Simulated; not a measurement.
# C52O at 2 levels of theory: results, times and hardware

The system is a supercell of composition C52O with a charge of +1 per cell. A run at the HSE06 level (53 atoms, 1×1×1 shifted k mesh) finished in 30 s, on 8 threads of an Intel Xeon 6975P-C (Granite Rapids), building on an earlier run. Every run below took under a minute.

Cell: 53 atoms, edges of 7.577 Å, angles of 60°, 5.80 Å³ per atom. Single points with forces, run with an electronic-structure code. Settings: spin-polarised; total moment held. Each run used 8 threads of an Intel Xeon 6975P-C (Granite Rapids).
- r²SCAN (plane waves to 500 eV with PAW (an earlier set); 2×2×2 shifted mesh): 14 s; no gap, largest force 0.232 eV/Å, net moment 1.00 μB
- HSE06 (plane waves to 420 eV with PAW (an earlier set); 1×1×1 shifted mesh; started from an earlier run; also populations, field gradients and analysis of states): 30 s; gap 1.53 eV, largest force 0.747 eV/Å, net moment 1.00 μB

No ratio is drawn from the two times, since the runs differ in settings. At one k point in this cell, the results of HSE06 may be off.

The HSE06 run was launched with `dft run input.yaml --threads 8 --pin off --max-ram 18841MiB --backend cpu --events-out ev --progress --plain --runs-dir out`.

Each time is the wall time of a single run on a shared host, where other jobs can slow it. The program was a development build of December 2026, and later builds may differ in speed. With spin, its times can include a search for a lower state. Gaps lie between the cell's highest filled and lowest empty level on the k mesh. The 1×1×1 and 2×2×2 meshes are coarse, and a denser one would cost more. The results hold for the settings shown, and need not be converged.
